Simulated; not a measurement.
# What PBE and CCSD(T) cost for WSiNH5F6

WSiNH5F6 has 14 atoms, and is taken here as neutral and with spin multiplicity 1. A run at the CCSD(T)/def2-TZVPP level took 33 s, on one NVIDIA H100 GPU and 2 threads of an AMD EPYC 7R13 (Zen 3).

Neighbour distances include: W–Si 3.40 Å, W–F 1.85 to 2.34 Å, W–N 2.05 Å, Si–N 1.79 Å. The geometry comes from a search for a transition state. Single points, computed with an electronic-structure code. Settings: def2-TZVPP; core potential. Each one ran with one NVIDIA H100 GPU and 2 threads of an AMD EPYC 7R13 (Zen 3).

| Method | Energy (hartree) | Dipole (D) | Wall time | Notes |
| --- | --- | --- | --- | --- |
| PBE-D4 | −1013.28694 | 3.28 | 4.4 s | also forces |
| r²SCAN-D4 | −1013.76489 | 3.41 | 4.5 s | also forces |
| B3LYP-D4 | −1014.06203 | 3.56 | 5.3 s | also forces |
| PBE0-D4 | −1013.23070 | 3.55 | 4.6 s | also forces |
| ωB97M-V | −1013.70794 | 3.47 | 8.1 s | also forces |
| B2PLYP | −1013.38888 | – | 6.2 s |  |
| MP2 | −1012.18285 | – | 3.4 s |  |
| CCSD(T) | −1012.25188 | – | 33 s |  |

No ratio to PBE-D4 is drawn for the higher levels, because of different settings or a GPU on a shared host.

Times are wall-clock times, each measured once on a shared host, where other jobs can slow it. Other jobs may have used the GPU too. The program was a development build of December 2026, and later builds may differ in speed. Unless noted, its times include a search for a lower state from other starts. Results belong to these settings; their convergence is not shown here.
